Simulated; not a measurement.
# What PBE and B97 cost for BeTe2

BeTe2 has 3 atoms, and is taken here with a charge of −1 and with spin multiplicity 4, which need not be its ground state. A run at the B97/def2-SVPD level (82 basis functions) needed 42 s, on 4 threads of an Arm Neoverse V2. Every run below took under a minute.

Neighbour distances: Be–Te 2.22 Å. Single point, computed with an electronic-structure code. Settings: def2-SVPD (82 functions); unrestricted; no search from other starts; density fitting; core potential. B97 took 42 s on 4 threads of an Arm Neoverse V2. Result: energy −550.84295 hartree.

The starting geometry is the same as above. Geometry optimisation, computed with an electronic-structure code. Settings: def2-TZVPD (140 functions); unrestricted; no search from other starts; core potential. PBE-D4 took 17 s on 4 threads of an Arm Neoverse V2. Result: energy −550.83080 hartree.

The highest filled level lies above zero in at least one run, where the extra charge is then held only by the finite basis.

The B97/def2-SVPD run was launched with `dft run in.yaml --threads 4 --pin off --events-out ev --progress --plain --max-ram 3916MiB`.

Each time is the wall time of a single run on a host shared with other jobs, which makes it rough. The program was a development build of December 2026, and later builds may differ in speed. The results hold for the settings shown, and need not be converged.
